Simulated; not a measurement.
# The cost of calculations on GeP2

GeP2 has 3 atoms, and is taken here as neutral and with spin multiplicity 3, which need not be its ground state. A run at the CCSDT(Q)/cc-pVTZ level (111 basis functions) needed 36 s, on one NVIDIA H100 GPU and 2 threads of an AMD EPYC 7R13 (Zen 3).

Neighbour distances: Ge–P 2.18 Å, P–P 1.95 Å. Single points, computed with an electronic-structure code.

| Method | Basis | Energy (hartree) | Correlation energy (hartree) | Wall time | Hardware | Notes |
| --- | --- | --- | --- | --- | --- | --- |
| PBE | cc-pVTZ (111 functions) | −2759.11099 | – | 2.0 s | 1 × NVIDIA H100 + 2 threads, AMD EPYC 7R13 (Zen 3) | unrestricted |
| r²SCAN | cc-pVTZ (111 functions) | −2759.67158 | – | 3.1 s | 1 × NVIDIA H100 + 2 threads, AMD EPYC 7R13 (Zen 3) | unrestricted |
| HF | cc-pVTZ (111 functions) | −2756.87877 | – | 5.5 s | 1 thread, AMD EPYC 7R13 (Zen 3) | unrestricted |
| B3LYP | cc-pVTZ (111 functions) | −2759.80795 | – | 2.1 s | 1 × NVIDIA H100 + 2 threads, AMD EPYC 7R13 (Zen 3) | unrestricted |
| PBE0 | cc-pVTZ (111 functions) | −2759.20807 | – | 3.2 s | 1 × NVIDIA H100 + 2 threads, AMD EPYC 7R13 (Zen 3) | unrestricted |
| ωB97M-V | cc-pVTZ (111 functions) | −2759.56848 | – | 4.0 s | 1 × NVIDIA H100 + 2 threads, AMD EPYC 7R13 (Zen 3) | unrestricted |
| B2PLYP | cc-pVTZ (111 functions) | −2759.06965 | – | 3.6 s | 1 × NVIDIA H100 + 2 threads, AMD EPYC 7R13 (Zen 3) | 24 frozen orbitals; unrestricted |
| MP2 | cc-pVDZ (63 functions) | −2757.05239 | −0.26969 | 2.8 s | 1 thread, Arm Neoverse V1 | 19 frozen orbitals; unrestricted; density fitting |
| RPA@PBE | cc-pVTZ (111 functions) | −2757.43921 | −0.62145 | 3.1 s | 1 × NVIDIA H100 + 2 threads, AMD EPYC 7R13 (Zen 3) | 24 frozen orbitals; unrestricted |
| SC-NEVPT2(6,5) | 6-31G (55 functions) | −2756.50343 | – | 8.0 s | 1 thread, Arm Neoverse V1 | frozen core; restricted open-shell |
| CCSD(T) | cc-pVTZ (111 functions) | −2757.27153 | −0.39276 | 8.0 s | 1 × NVIDIA H100 + 2 threads, AMD EPYC 7R13 (Zen 3) | 24 frozen orbitals; unrestricted |
| CCSDT(Q) | cc-pVTZ (111 functions) | −2757.27751 | −0.39874 | 36 s | 1 × NVIDIA H100 + 2 threads, AMD EPYC 7R13 (Zen 3) | 24 frozen orbitals; unrestricted |

No ratio to PBE/cc-pVTZ is drawn for the higher levels, because of different hardware or settings or searches for a lower state. ⟨S²⟩ of the unrestricted determinant reaches 2.52, against 2.00 for a pure spin state. CCSDT(Q)/cc-pVTZ lies 5.98 millihartree below CCSD(T)/cc-pVTZ. The T1 diagnostic reaches 0.063, so coupled cluster is less dependable here than usual.

The CCSDT(Q)/cc-pVTZ run was launched with `dft run in.yaml --threads 2 --pin off --events-out ev --progress --plain --max-ram 24576MiB --backend cuda --devices 0, --max-vram 18GiB`.

Times are wall-clock times, each measured once on a host shared with other jobs, which makes it rough. Other jobs may have used the GPU too. The program was a development build of December 2026, and later builds may differ in speed. Unless noted, its times include a search for a lower state from other starts. Results belong to these settings; their convergence is not shown here.
